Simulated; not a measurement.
# What PBE and RPA@PBE cost for C9H24Si9

C9H24Si9 has 42 atoms, and is taken here as neutral and with spin multiplicity 1. A run at the RPA@PBE/def2-SVP level (408 basis functions) finished in 13 s, on one NVIDIA H100 GPU and 2 threads of an AMD EPYC 7R13 (Zen 3), building on an earlier run. Every run below took under a minute.

Neighbour distances: Si–C 1.90 to 1.91 Å, Si–H 1.51 Å, C–H 1.11 Å. Single points, computed with an electronic-structure code. Settings: no search from other starts. Each run used one NVIDIA H100 GPU and 2 threads of an AMD EPYC 7R13 (Zen 3).

| Method | Basis | Energy (hartree) | Correlation energy (hartree) | HOMO–LUMO gap (eV) | Dipole (D) | Wall time | Notes |
| --- | --- | --- | --- | --- | --- | --- | --- |
| LDA | def2-TZVP (756 functions) | −2949.58633 | – | 5.22 | – | 14 s | density fitting; started from an earlier run |
| PBE-D4 | def2-TZVP (756 functions) | −2961.54289 | – | 5.32 | – | 16 s | density fitting; started from an earlier run |
| r²SCAN-D4 | def2-TZVP (756 functions) | −2962.90391 | – | 5.88 | 0.16 | 19 s | density fitting; started from an earlier run; also forces |
| HF | 6-31G (246 functions) | −2954.73436 | – | 13.60 | – | 11 s |  |
| B3LYP-D4 | 6-31G (246 functions) | −2962.81598 | – | 7.49 | – | 14 s |  |
| PBE0-D4 | def2-TZVP (756 functions) | −2961.87126 | – | 7.23 | – | 14 s | density fitting; started from an earlier run |
| ωB97M-V | def2-TZVP (756 functions) | −2962.98400 | – | – | – | 12 s | density fitting |
| B2PLYP | def2-TZVP (756 functions) | −2961.85161 | – | – | – | 28 s | 54 frozen orbitals; density fitting; started from an earlier run; also forces |
| MP2 | def2-SVP (408 functions) | −2956.44158 | −2.10989 | – | – | 14 s | 54 frozen orbitals; started from an earlier run |
| RPA@PBE | def2-SVP (408 functions) | −2957.75171 | −3.59100 | – | – | 13 s | 54 frozen orbitals; started from an earlier run |

No ratio to PBE-D4/def2-TZVP is drawn for the higher levels, because of different settings or a start from an earlier run.

The RPA@PBE/def2-SVP run was launched with `dft run in.yaml --threads 2 --pin off --events-out ev --progress --plain --max-ram 32768MiB --backend cuda --devices 0, --max-vram 18GiB`.

Times are wall-clock times, each measured once on a host shared with other jobs, which makes it rough. Other jobs may have used the GPU too. The program was a development build of December 2026, and later builds may differ in speed. Results belong to these settings; their convergence is not shown here.
